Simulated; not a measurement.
# GdAuSn at 2 levels of theory: results, times and hardware

The system is a crystal of composition GdAuSn. A relaxation of cell and atoms at the r²SCAN level (3 atoms, 12×12×12 k mesh) needed 6.8 min, on 1 thread of an Arm Neoverse V2.

Starting cell: 3 atoms, space group F-43m, edges of 4.772 Å, angles of 60°, 25.62 Å³ per atom. Relaxations of cell and atoms, run with an electronic-structure code. Further output: populations. Settings: a 12×12×12 k mesh; spin-polarised.

| Method | Basis | Relaxed volume (Å³/atom) | Gap (eV) | Net moment (μB) | Wall time | Hardware |
| --- | --- | --- | --- | --- | --- | --- |
| PBE | PAW, 420 eV | 26.18 | none | 7.00 | 3.9 min | 1 thread, Arm Neoverse V1 |
| r²SCAN | PAW, 500 eV | 25.59 | none | 7.01 | 6.8 min | 1 thread, Arm Neoverse V2 |

No cost ratio is given, since the runs differ in hardware and settings.

The r²SCAN run was launched with `dft run input.yaml --threads 1 --pin off --max-ram 2560MiB --backend cpu --events-out ev --progress --plain --runs-dir out`.

Times are wall-clock times, each measured once on a host shared with other jobs, which makes it rough. The program was a development build of December 2026, and later builds may differ in speed. With spin, its times can include a search for a lower state. Some runs may not have reached the lowest state. Results belong to these settings; their convergence is not shown here.
